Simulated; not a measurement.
How long does r²SCAN take for Mo5Se5S5?

The system is a slab of composition Mo5Se5S5. A run at the r²SCAN+rVV10 level (15 atoms, 9×9×1 k mesh) finished in 6.5 min, on 8 threads of an Intel Xeon at 2.7 GHz.

Cell: 15 atoms, edges of 5.517, 8.428 and 32.543 Å, angles of 90°, 90° and 109.1°. Single point with forces, run with an electronic-structure code. Settings: plane waves to 420 eV with PAW (an earlier set); a 9×9×1 k mesh; no spin polarisation. PBEsol-D4 took 18 s on one NVIDIA H100 GPU and 2 threads of an AMD EPYC 7R13 (Zen 3). Result: gap 1.54 eV, largest force 2.447 eV/Å.

The forces show that the atoms are well away from equilibrium.

Another structure of this composition: 15 atoms, edges of 5.606, 8.564 and 26.806 Å, angles of 90°, 90° and 109.1°. Single point with forces and fields on a grid, run with an electronic-structure code. Settings: plane waves to 500 eV with PAW (an earlier set); a 9×9×1 k mesh; no spin polarisation. r²SCAN+rVV10 took 6.5 min on 8 threads of an Intel Xeon at 2.7 GHz. Result: gap 1.68 eV, largest force 1.504 eV/Å.

The forces show that the atoms are well away from equilibrium.

The r²SCAN+rVV10 run was launched with:
    dft run input.yaml --threads 8 --pin off --max-ram 24576MiB --backend cpu --events-out ev --progress --plain --runs-dir out

Each time is the wall time of a single run on a host shared with other jobs, which makes it rough. Other jobs may have used the GPU too. The times of the program are those of a development build of December 2026. Gaps lie between the cell's highest filled and lowest empty level on the k mesh. The results hold for the settings shown, and need not be converged.
